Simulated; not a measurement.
LiMg: results and run times by method

LiMg has 2 atoms, and is taken here as neutral and with spin multiplicity 2. A geometry optimisation at the MP2/def2-TZVPP level (51 basis functions) finished in 10 s, on 1 thread of an Intel Xeon at 2.5 GHz (Skylake/Cascade Lake).

No bond of normal length joins Li and Mg, which come within 3.42 Å. Geometry optimisations, run with an electronic-structure code. Settings: unrestricted.

Method   Basis                      Energy (hartree)  Correlation energy (hartree)  Wall time  Hardware                                                 Notes
B2PLYP   def2-TZVPP (51 functions)  −207.48702        –                             43 s       1 thread, Intel Xeon at 2.5 GHz (Skylake/Cascade Lake)   1 frozen orbital
MP2      def2-TZVPP (51 functions)  −207.25705        −0.21753                      10 s       1 thread, Intel Xeon at 2.5 GHz (Skylake/Cascade Lake)   1 frozen orbital
CCSD(T)  cc-pV(T+d)Z                −207.15411        −0.10845                      2.9 min    2 threads, Intel Xeon at 2.5 GHz (Skylake/Cascade Lake)  1 frozen orbital

No ratio to B2PLYP/def2-TZVPP is drawn for MP2/def2-TZVPP or CCSD(T)/cc-pV(T+d)Z, since the runs differ in hardware or settings.

The geometry is the same as at the start above. Single points, run with an electronic-structure code. Settings: def2-TZVPP (51 functions); unrestricted. Hardware for each run: 1 thread of an Intel Xeon at 2.5 GHz (Skylake/Cascade Lake).

Method   Energy (hartree)  Wall time
LDA      −206.47368        1.1 s
ωB97M-V  −207.53599        9.0 s

No ratio is drawn from the two times, because of searches for a lower state.

The MP2/def2-TZVPP run was launched with:
    dft run input.yaml --threads 1 --pin off --max-ram 2560MiB --backend cpu --events-out ev --progress --plain --runs-dir out

Each time is the wall time of a single run on a shared host, where other jobs can slow it. The times of the program are those of a development build of December 2026. Unless noted, its times include a search for a lower state from other starts. The results hold for the settings shown, and need not be converged.
